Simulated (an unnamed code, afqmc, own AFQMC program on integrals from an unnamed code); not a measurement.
# Timings for SiPH5: PBE and more

SiPH5 has 7 atoms, and is taken here with a charge of +1 and with spin multiplicity 2.

Neighbour distances: Si–P 2.23 Å, P–H 1.38 Å, Si–H 1.46 Å. Single points, run with the unnamed code. Settings: STO-3G (23 functions); unrestricted. Hardware for each run: 1 thread of an Arm Neoverse V1.

| Method | Energy (hartree) | Correlation energy (hartree) | Wall time | Notes |
| --- | --- | --- | --- | --- |
| BLYP | −626.26483 | – | 3.0 s |  |
| PBE | −626.00198 | – | 3.3 s |  |
| r²SCAN | −626.30484 | – | 6.9 s |  |
| HF | −625.19526 | – | 0.20 s |  |
| B3LYP | −626.35763 | – | 2.9 s |  |
| HSE06 | −626.08909 | – | 3.6 s |  |
| PBE0 | −626.10265 | – | 2.8 s |  |
| B2PLYP | −626.04566 | – | 3.3 s | 10 frozen orbitals |
| MP2 | −625.26836 | −0.07310 | 0.20 s | 10 frozen orbitals |
| RPA@PBE | −625.36054 | −0.18410 | 3.9 s | 10 frozen orbitals |
| CCSD(T) | −625.30471 | −0.10945 | 0.36 s | 10 frozen orbitals |
| CCSDT | −625.30508 | −0.10982 | 0.93 s | 10 frozen orbitals |
| CCSDT(Q) | −625.30511 | −0.10985 | 1.4 s | 10 frozen orbitals |
| CCSDTQ | −625.30512 | −0.10987 | 39 s | 10 frozen orbitals |
| full CI | −625.30512 | – | 29 s | 10 frozen orbitals |

No ratio to PBE is drawn for the higher levels, because of different settings or searches for a lower state. CCSDTQ lies 0.41 millihartree below CCSD(T).

Another geometry was used too. Neighbour distances: Si–P 2.27 Å, P–H 1.43 Å, Si–H 1.49 to 1.50 Å. The geometry need not be a minimum. Single point, run with afqmc (an in-house AFQMC program). Settings: def2-TZVP (104 functions); unrestricted; 13 correlated electrons; integrals made beforehand. AFQMC/CISD (phaseless, with the CISD trial state; statistical error 0.21 millihartree) on one NVIDIA H100 GPU and 2 threads of an AMD EPYC 7R13 (Zen 3): energy −632.57259 hartree.

The AFQMC/CISD/def2-TZVP run was launched with `afqmc ham --method phaseless --trial cisd --walkers 1100 --populations 20 --least-time 60 --time-step 0.005 --steps-per-block 50 --equilibration-blocks 28 --max-blocks 4000 --target-error 0.00021 --factor-cut 1e-05 --start spin_pure --seed 7347 --release-times 0.24,0.5,1,1.5 --release-step 0.02 --release-every 3 --taylor-order 6`.

Times are wall-clock times, each measured once on a host shared with other jobs, which makes it rough. The unnamed code was a development build of December 2026, and later builds may differ in speed. Unless noted, its times include a search for a lower state from other starts. The results hold for the settings shown, and need not be converged.
